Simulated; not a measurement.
# C2H7InO2S: results and run times by method

C2H7InO2S (SMILES C[O][In]([SH])[O]C) has 13 atoms, and is taken here as neutral and with spin multiplicity 1. A run at the CCSD(T)/def2-TZVPP level (314 basis functions) needed 7.5 s, on one NVIDIA H100 GPU and 2 threads of an AMD EPYC 7R13 (Zen 3).

Neighbour distances include: In–S 2.36 Å, In–O 1.97 to 1.98 Å, C–O 1.40 to 1.41 Å, S–H 1.35 Å. Single points, computed with an electronic-structure code. Settings: core potential. Each one ran with one NVIDIA H100 GPU and 2 threads of an AMD EPYC 7R13 (Zen 3).

| Method | Basis | Energy (hartree) | Correlation energy (hartree) | HOMO–LUMO gap (eV) | Dipole (D) | Wall time | Notes |
| --- | --- | --- | --- | --- | --- | --- | --- |
| BLYP-D4 | def2-TZVPP (314 functions) | −819.25148 | – | 3.38 | – | 2.7 s |  |
| revPBE-D4 | def2-TZVPP (314 functions) | −819.27433 | – | 3.49 | – | 2.6 s |  |
| B97M-V | def2-TZVPP (314 functions) | −819.19897 | – | 3.96 | – | 4.8 s |  |
| r²SCAN-D4 | def2-TZVPP (314 functions) | −819.26774 | – | 3.95 | 1.54 | 3.6 s | also forces |
| BHLYP-D4 | def2-TZVPP (314 functions) | −819.14559 | – | 8.00 | – | 2.8 s |  |
| HSE06-D4 | def2-TZVPP (314 functions) | −818.93101 | – | 5.06 | – | 3.0 s |  |
| PBE0-D4 | def2-TZVPP (314 functions) | −818.95167 | – | 5.84 | – | 2.6 s |  |
| B2PLYP | def2-TZVPP (314 functions) | −818.83177 | – | – | – | 3.3 s | 13 frozen orbitals |
| MP2 | def2-QZVPP (590 functions) | −817.99989 | −1.55537 | – | – | 4.4 s | 13 frozen orbitals |
| RPA@PBE | def2-TZVPP (314 functions) | −818.35225 | −2.02376 | – | – | 5.0 s | 13 frozen orbitals |
| CCSD(T) | def2-TZVPP (314 functions) | −817.79529 | −1.37511 | – | – | 7.5 s | 13 frozen orbitals |

No ratio to BLYP-D4/def2-TZVPP is drawn for the higher levels, because of different settings or a GPU on a shared host.

The CCSD(T)/def2-TZVPP run was launched with `dft run in.yaml --threads 2 --pin off --events-out ev --progress --plain --max-ram 22528MiB --backend cuda --devices 0, --max-vram 18GiB`.

Times are wall-clock times, each measured once on a shared host, where other jobs can slow it. Other jobs may have used the GPU too. The program was a development build of December 2026, and later builds may differ in speed. Unless noted, its times include a search for a lower state from other starts. Results belong to these settings; their convergence is not shown here.
